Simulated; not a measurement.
# Timings for CaBr2: PBE, G₀W₀@PBE and more

The system is a crystal of composition CaBr2. A run at the G₀W₀@PBE level (3 atoms, 4×4×4 k mesh) finished in 18 min, on 2 threads of an Arm Neoverse V2.

Cell: 3 atoms, space group R-3m, edges of 6.692 Å, angles of 36.9°, 32.20 Å³ per atom. Single points, computed with an electronic-structure code. Settings: no spin polarisation.

| Method | Basis | k mesh | Gap (eV) | Pressure (GPa) | Largest force (eV/Å) | Wall time | Hardware | Notes |
| --- | --- | --- | --- | --- | --- | --- | --- | --- |
| PBE | PAW, 420 eV | 8×8×8 | 4.38 | 1.3 | 0.019 | 3.8 s | 2 threads, Arm Neoverse V1 | also forces, stress and bands on a path |
| r²SCAN | PAW, 500 eV | 8×8×8 | 4.92 | 0.7 | 0.011 | 9.3 s | 2 threads, Arm Neoverse V1 | also forces, stress and bands on a path |
| HSE06 | PAW, 420 eV | 4×4×4 | 5.71 | 1.0 | 0.041 | 39 s | 4 threads, Intel Xeon Platinum 8259CL (Cascade Lake) | also forces, stress, bands on a path and fields on a grid |
| G₀W₀@HSE06 | PAW, 420 eV | 4×4×4 | 7.38 | – | – | 7.7 min | 2 threads, Arm Neoverse V2 | 363 empty bands; screening to 140 eV; contour deformation |
| G₀W₀@LDA | PAW, 420 eV | 4×4×4 | 6.64 | – | – | 3.8 min | 2 threads, Arm Neoverse V2 | 363 empty bands; screening to 140 eV; contour deformation |
| G₀W₀@PBE | PAW, 420 eV | 4×4×4 | 6.91 | – | – | 18 min | 2 threads, Arm Neoverse V2 | 667 empty bands; screening to 210 eV; contour deformation |

No ratio to PBE is drawn for the higher levels, since the runs differ in hardware or settings. The 7.38 eV of G₀W₀@HSE06 is a quasiparticle gap; its starting point has 5.71 eV.

The G₀W₀@PBE run was launched with `dft run input.yaml --threads 2 --pin off --max-ram 3686MiB --backend cpu --events-out ev --progress --plain --runs-dir out`.

Each time is the wall time of a single run on a host shared with other jobs, which makes it rough. The times of the program are those of a development build of December 2026. Gaps are read on the k mesh, which can miss the band edges. Results belong to these settings; their convergence is not shown here.
